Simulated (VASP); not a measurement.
# What PBE and r²SCAN cost for Sc2Ge2O7

The system is a periodic cell of composition Sc2Ge2O7. A run at the r²SCAN level (22 atoms, 4×4×4 k mesh) needed 29 min in VASP, with 1 MPI rank on an Intel Xeon 6975P-C (Granite Rapids).

Cell: 22 atoms, space group Fd-3m, edges of 6.805 Å, angles of 60°, 10.13 Å³ per atom. Single points with forces, stress and field gradients, run with VASP 6.6.1. Settings: plane waves to 520 eV with PAW (Ge_d, O, Sc_sv); a 4×4×4 k mesh; no spin polarisation. Each run used 1 MPI rank on an Intel Xeon 6975P-C (Granite Rapids).

| Method | Gap (eV) | Pressure (GPa) | Largest force (eV/Å) | Wall time |
| --- | --- | --- | --- | --- |
| PBE | 3.81 | 6.7 | 0.274 | 12 min |
| r²SCAN | 4.32 | 0.2 | 0.006 | 29 min |

No cost ratio is given, since the runs differ in settings. The gap is 0.51 eV wider with r²SCAN than with PBE. The time of r²SCAN includes a first step with PBE, which took 9.2 min.

Each step of the r²SCAN run was launched with `mpirun -np 1 vasp_std > vasp.out`.

Times are wall-clock times, each measured once on a host shared with other jobs, which makes it rough. Gaps are read on the k mesh, which can miss the band edges. The results hold for the settings shown, and need not be converged.
